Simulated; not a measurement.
# What HF and r²SCAN cost for CH2AgBrSi

CH2AgBrSi has 6 atoms, and is taken here as neutral and with spin multiplicity 3, which need not be its ground state. A run at the r²SCAN-D4/def2-SVP level (105 basis functions) needed 5.1 s, on 2 threads of an Arm Neoverse V1. Every run below took under a minute.

Neighbour distances include: Ag–Br 3.23 Å, Ag–Si 2.38 Å, C–Br 1.97 Å, Si–C 1.98 Å. Single points, run with an electronic-structure code. Settings: unrestricted. Each run used 2 threads of an Arm Neoverse V1.

| Method | Basis | Energy (hartree) | Wall time | Notes |
| --- | --- | --- | --- | --- |
| r²SCAN-D4 | def2-SVP (105 functions) | −3049.41525 | 5.1 s | no search from other starts; core potential |
| HF | STO-3G (61 functions) | −8015.35885 | 28 s |  |

No ratio is drawn from the two times, since the runs differ in settings. ⟨S²⟩ of the unrestricted determinant reaches 2.84, against 2.00 for a pure spin state.

The r²SCAN-D4/def2-SVP run was launched with `dft run input.yaml --threads 2 --pin off --max-ram 4350MiB --events-out events.jsonl --progress --plain --runs-dir runs`.

Times are wall-clock times, each measured once on a host shared with other jobs, which makes it rough. The times of the program are those of a development build of December 2026. Unless noted, its times include a search for a lower state from other starts. Results belong to these settings; their convergence is not shown here.
